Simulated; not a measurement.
# Cs2F3 at 8 levels of theory: results, times and hardware

Cs2F3 has 5 atoms, and is taken here as neutral and with spin multiplicity 4, which need not be its ground state. A run at the CCSD(T)/def2-SVP level (90 basis functions) finished in 36 s, on 4 threads of an Arm Neoverse V1, building on an earlier run.

Neighbour distances: Cs–Cs 4.61 Å, Cs–F 2.88 to 3.05 Å. Single points, run with an electronic-structure code. Settings: unrestricted; no search from other starts; core potential; started from an earlier run. Hardware for each run: 4 threads of an Arm Neoverse V1.

| Method | Basis | Energy (hartree) | Correlation energy (hartree) | Wall time | Notes |
| --- | --- | --- | --- | --- | --- |
| PBE-D4 | def2-TZVP (151 functions) | −339.63278 | – | 3.8 s |  |
| r²SCAN-D4 | def2-TZVP (151 functions) | −339.78894 | – | 9.0 s |  |
| HSE06-D4 | def2-TZVP (151 functions) | −339.57504 | – | 4.9 s |  |
| PBE0-D4 | def2-TZVP (151 functions) | −339.58913 | – | 5.5 s |  |
| r²SCAN0-D4 | def2-TZVP (151 functions) | −339.69363 | – | 10 s |  |
| MP2 | def2-TZVP (151 functions) | −338.97924 | −0.91810 | 2.6 s | 3 frozen orbitals |
| RPA@PBE | def2-TZVP (151 functions) | −339.48846 | −1.52597 | 6.5 s | 3 frozen orbitals |
| CCSD(T) | def2-SVP (90 functions) | −338.34263 | −0.65598 | 36 s | 3 frozen orbitals |

No ratio to PBE-D4/def2-TZVP is drawn for the higher levels, because of different settings or a start from an earlier run.

The CCSD(T)/def2-SVP run was launched with `dft run in.yaml --threads 4 --pin off --events-out ev --progress --plain --max-ram 3916MiB`.

Times are wall-clock times, each measured once on a shared host, where other jobs can slow it. The program was a development build of December 2026, and later builds may differ in speed. Results belong to these settings; their convergence is not shown here.
